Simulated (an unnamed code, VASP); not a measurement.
# Al30PO48 at 3 levels of theory: results, times and hardware

The system is a supercell of composition Al30PO48 with a charge of +1 per cell. A run at the HSE06 level (79 atoms, 1×1×1 k mesh) finished in 66 s in the unnamed code, on 8 threads of an Intel Xeon 6975P-C (Granite Rapids), building on an earlier run.

Cell: 79 atoms, edges of 10.361 Å, angles of 55.3°, 8.87 Å³ per atom. Single points with forces, computed with the unnamed code. Settings: a 1×1×1 k mesh; spin-polarised; total moment held. Each run used 8 threads of an Intel Xeon 6975P-C (Granite Rapids).
- PBE (plane waves to 420 eV with PAW (an earlier set); started from an earlier run): 2.2 s; gap 0.43 eV, largest force 0.008 eV/Å, net moment 2.00 μB
- r²SCAN (plane waves to 500 eV with PAW (an earlier set)): 12 s; gap 0.54 eV, largest force 0.192 eV/Å, net moment 2.00 μB
- HSE06 (plane waves to 420 eV with PAW (an earlier set); started from an earlier run; also populations, field gradients and analysis of states): 66 s; gap 1.05 eV, largest force 0.452 eV/Å, net moment 2.00 μB

No ratio to PBE is drawn for r²SCAN or HSE06, since the runs differ in settings. The gap is 0.62 eV wider with HSE06 than with PBE. At one k point in this cell, the results of HSE06 may be off.

The cell is the same as above. Single points with forces, stress and populations, computed with VASP 6.6.1. Settings: a 1×1×1 k mesh; spin-polarised; total moment held. Each one ran with one NVIDIA H100 GPU and 1 MPI rank on an AMD EPYC 7R13 (Zen 3).
- PBE (plane waves to 520 eV with PAW (Al, O, P)): largest force 0.023 eV/Å, net moment 2.00 μB
- r²SCAN (plane waves to 580 eV with PAW (Al, O, P)): largest force 0.220 eV/Å, net moment 2.00 μB

The HSE06 run was launched with `dft run input.yaml --threads 8 --pin off --max-ram 18841MiB --backend cpu --events-out ev --progress --plain --runs-dir out`.

Times are wall-clock times, each measured once on a host shared with other jobs, which makes it rough. Other jobs may have used the GPU too. The times of the unnamed code are those of a development build of December 2026. With spin, its times can include a search for a lower state. Gaps lie between the cell's highest filled and lowest empty level on the k mesh. The 1×1×1 mesh is coarse, and a denser one would cost more. The results hold for the settings shown, and need not be converged.
